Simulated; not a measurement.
What HF and r²SCAN cost for C2H3LiMgSi

C2H3LiMgSi has 8 atoms, and is taken here as neutral and with spin multiplicity 1. A run at the r²SCAN-D4/def2-SVP level (88 basis functions) needed 2.2 s, on 2 threads of an Intel Xeon Platinum 8259CL (Cascade Lake). Every run below took under ten seconds.

Neighbour distances include: Mg–Si 2.57 Å, Si–C 1.92 to 1.94 Å, Mg–C 2.05 Å, Li–Si 2.61 Å. Single points, run with an electronic-structure code. Each one ran with 2 threads of an Intel Xeon Platinum 8259CL (Cascade Lake).

Method     Basis                    Energy (hartree)  Wall time  Notes
r²SCAN-D4  def2-SVP (88 functions)  −574.56078        2.2 s      no search from other starts
HF         STO-3G (36 functions)    −566.38080        0.26 s

No ratio is drawn from the two times, since the runs differ in settings.

The r²SCAN-D4/def2-SVP run was launched with:
    dft run input.yaml --threads 2 --pin off --max-ram 4350MiB --events-out events.jsonl --progress --plain --runs-dir runs

Each time is the wall time of a single run on a shared host, where other jobs can slow it. The program was a development build of December 2026, and later builds may differ in speed. Unless noted, its times include a search for a lower state from other starts. Results belong to these settings; their convergence is not shown here.
